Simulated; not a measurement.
SrCu3Ge: results and run times by method

The system is a crystal of composition SrCu3Ge. A run at the r²SCAN level (5 atoms, 8×8×6 k mesh) took 96 s, on 1 thread of an Arm Neoverse V1. Every run below took under five minutes.

Cell: 5 atoms, space group P4mm, edges of 4.373, 4.373 and 4.905 Å, angles of 90°, 18.76 Å³ per atom. Single points with forces and stress, computed with an electronic-structure code. Settings: an 8×8×6 k mesh; no spin polarisation. Each run used 1 thread of an Arm Neoverse V1.

Method  Basis        Gap (eV)  Pressure (GPa)  Largest force (eV/Å)  Wall time  Notes
PBE     PAW, 420 eV  none      0.0             0.002                 3.5 min    also bands on a path, DOS, Bader charges and populations
r²SCAN  PAW, 500 eV  none      −2.4            0.182                 96 s

No cost ratio is given, since the runs differ in settings.

The r²SCAN run was launched with:
    dft run input.yaml --threads 1 --pin off --max-ram 2560MiB --backend cpu --events-out ev --progress --plain --runs-dir out

Each time is the wall time of a single run on a host shared with other jobs, which makes it rough. The times of the program are those of a development build of December 2026. Results belong to these settings; their convergence is not shown here.
